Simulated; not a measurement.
# Timings for C5H6O3S: r²SCAN, CCSD(T) and more

C5H6O3S (SMILES O=COC1=CS(=O)CC1) has 15 atoms, and is taken here as neutral and with spin multiplicity 1. A run at the CCSD(T)/def2-SVP level (160 basis functions) took 56 s, on 4 threads of an Arm Neoverse V2. Every run below took under a minute.

Neighbour distances include: S–O 1.52 Å, C–S 1.82 to 1.89 Å, C–O 1.20 to 1.38 Å, C–C 1.35 to 1.53 Å. Single points, run with an electronic-structure code. Hardware for each run: 4 threads of an Arm Neoverse V2.
- MP2 (def2-TZVPP, 374 functions; 13 frozen orbitals): 11 s; energy −816.74202 hartree, correlation energy −1.68385 hartree
- CCSD(T) (def2-SVP, 160 functions; 13 frozen orbitals): 56 s; energy −815.84922 hartree, correlation energy −1.45015 hartree

No ratio is drawn from the two times, since the runs differ in settings.

Another geometry was used too. Neighbour distances include: S–O 1.46 Å, C–S 1.81 to 1.87 Å, C–O 1.19 to 1.38 Å, C–C 1.33 to 1.52 Å. Single point, run with an electronic-structure code. Settings: def2-SVP (160 functions); no search from other starts. r²SCAN-D4 took 2.2 s on 4 threads of an Arm Neoverse V2. Result: energy −817.24327 hartree.

The CCSD(T)/def2-SVP run was launched with `dft run input.yaml --threads 4 --pin off --max-ram 7830MiB --events-out events.jsonl --progress --plain --runs-dir runs`.

Times are wall-clock times, each measured once on a shared host, where other jobs can slow it. The program was a development build of December 2026, and later builds may differ in speed. Unless noted, its times include a search for a lower state from other starts. The results hold for the settings shown, and need not be converged.
